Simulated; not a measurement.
# Timings for C5H9FOS: r²SCAN, CCSD(T) and more

C5H9FOS (SMILES CSC1CCC(F)O1) has 17 atoms, and is taken here as neutral and with spin multiplicity 1. A run at the CCSD(T)/def2-SVP level (161 basis functions) needed 53 s, on 4 threads of an Arm Neoverse V2. Every run below took under a minute.

Neighbour distances include: C–S 1.81 to 1.83 Å, C–F 1.39 Å, C–O 1.39 to 1.43 Å, C–C 1.52 to 1.53 Å. Single points, computed with an electronic-structure code. Hardware for each run: 4 threads of an Arm Neoverse V2.
- MP2 (def2-TZVPP, 385 functions; 12 frozen orbitals): 11 s; energy −768.07284 hartree, correlation energy −1.50565 hartree
- CCSD(T) (def2-SVP, 161 functions; 12 frozen orbitals): 53 s; energy −767.29839 hartree, correlation energy −1.30081 hartree

No ratio is drawn from the two times, since the runs differ in settings.

Another geometry was used too. Neighbour distances include: C–S 1.81 to 1.84 Å, C–F 1.39 Å, C–O 1.38 to 1.41 Å, C–C 1.52 to 1.53 Å. Single point, computed with an electronic-structure code. Settings: def2-SVP (161 functions); no search from other starts. r²SCAN-D4 took 1.9 s on 4 threads of an Arm Neoverse V2. Result: energy −768.58109 hartree.

The CCSD(T)/def2-SVP run was launched with `dft run input.yaml --threads 4 --pin off --max-ram 7830MiB --events-out events.jsonl --progress --plain --runs-dir runs`.

Each time is the wall time of a single run on a shared host, where other jobs can slow it. The program was a development build of December 2026, and later builds may differ in speed. Unless noted, its times include a search for a lower state from other starts. Results belong to these settings; their convergence is not shown here.
